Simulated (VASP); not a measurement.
# Mg3Ti: results and run times by method

The system is a crystal of composition Mg3Ti. A run at the r²SCAN level (4 atoms, 10×10×10 k mesh) needed 4.9 min in VASP, with 1 MPI rank on an AMD EPYC 9R45 (Zen 5). Every run below took under ten minutes.

Cell: 4 atoms, space group Fm-3m, edges of 4.886 Å, angles of 60°, 20.62 Å³ per atom. Single points, computed with VASP 6.6.1. Settings: plane waves to 520 eV with PAW (Mg, Ti_sv); no spin polarisation. Hardware for each run: 1 MPI rank on an Intel Xeon 6975P-C (Granite Rapids).
- LDA (11×11×11 mesh): 56 s; no gap, pressure −3.9 GPa
- PBE (7×7×7 mesh): 20 s; no gap, pressure −0.2 GPa

No ratio is drawn from the two times, since the runs differ in settings.

Another cell: 4 atoms, space group Fm-3m, edges of 5.037 Å, angles of 60°, 22.59 Å³ per atom. Single point with fields on a grid, computed with VASP 6.6.1. Settings: plane waves to 520 eV with PAW (Mg, Ti_sv); a 10×10×10 k mesh; no spin polarisation. r²SCAN took 4.9 min with 1 MPI rank on an AMD EPYC 9R45 (Zen 5). Result: no gap, pressure −4.8 GPa.

The time of r²SCAN includes a first step with PBE, which took 43 s.

Each step of the r²SCAN run was launched with `mpirun -np 1 vasp_std > vasp.out`.

Each time is the wall time of a single run on a host shared with other jobs, which makes it rough. Results belong to these settings; their convergence is not shown here.
